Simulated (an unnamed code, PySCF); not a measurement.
# C3H8SSi: results and run times by method

C3H8SSi (SMILES C=CC[SiH2]S) has 13 atoms, and is taken here as neutral and with spin multiplicity 1. A run at the CCSD(T)/def2-SVP level (118 basis functions) finished in the unnamed code, on 2 threads of an Arm Neoverse V1.

Neighbour distances include: Si–S 2.14 Å, Si–C 1.90 Å, C–C 1.34 to 1.49 Å, S–H 1.35 Å. NMR calculations, run with PySCF 2.14.0 (with in-house routines). Settings: pcSseg-1 (139 functions); density fitting. Hardware for each run: 1 thread of an Arm Neoverse V1.

| Method | Mean C shielding (ppm) | Mean H shielding (ppm) | HOMO–LUMO gap (eV) | Wall time |
| --- | --- | --- | --- | --- |
| BLYP | 78.8 | 27.68 | 4.90 | 16 s |
| PBE | 83.9 | 27.41 | 4.91 | 16 s |
| B3LYP | 82.0 | 27.71 | 6.64 | 10 s |
| BHandHLYP | 86.6 | 27.80 | 9.20 | 10 s |
| PBE0 | 87.6 | 27.51 | 7.08 | 9.6 s |

On like hardware and at like settings, PBE0 took about 0.60 times as long as PBE. A ratio under one can come from fewer iterations or a quieter host. No ratio to PBE is drawn for B3LYP, because of possibly different loads on the hosts.

Another geometry was used too. Neighbour distances include: Si–S 2.16 Å, Si–C 1.90 Å, C–C 1.34 to 1.50 Å, S–H 1.36 Å. Single points, computed with the unnamed code. Each one ran with 2 threads of an Arm Neoverse V1.

| Method | Basis | Energy (hartree) | Correlation energy (hartree) | Notes |
| --- | --- | --- | --- | --- |
| MP2 | def2-TZVPP (289 functions) | −805.60987 | −0.80555 | 13 frozen orbitals |
| CCSD(T) | def2-SVP (118 functions) | −805.16893 | −0.73558 | 13 frozen orbitals |

Another geometry was used too. Neighbour distances include: Si–S 2.15 Å, Si–C 1.91 Å, C–C 1.32 to 1.49 Å, S–H 1.32 Å. Single point, computed with the unnamed code. Settings: def2-SVP (118 functions); no search from other starts; r²SCAN-D4 on 2 threads of an Arm Neoverse V1. Result: energy −806.38876 hartree.

The CCSD(T)/def2-SVP run was launched with `dft run input.yaml --threads 2 --pin off --max-ram 4350MiB --events-out events.jsonl --progress --plain --runs-dir runs`.

Times are wall-clock times, each measured once on a host shared with other jobs, which makes it rough. The results hold for the settings shown, and need not be converged.
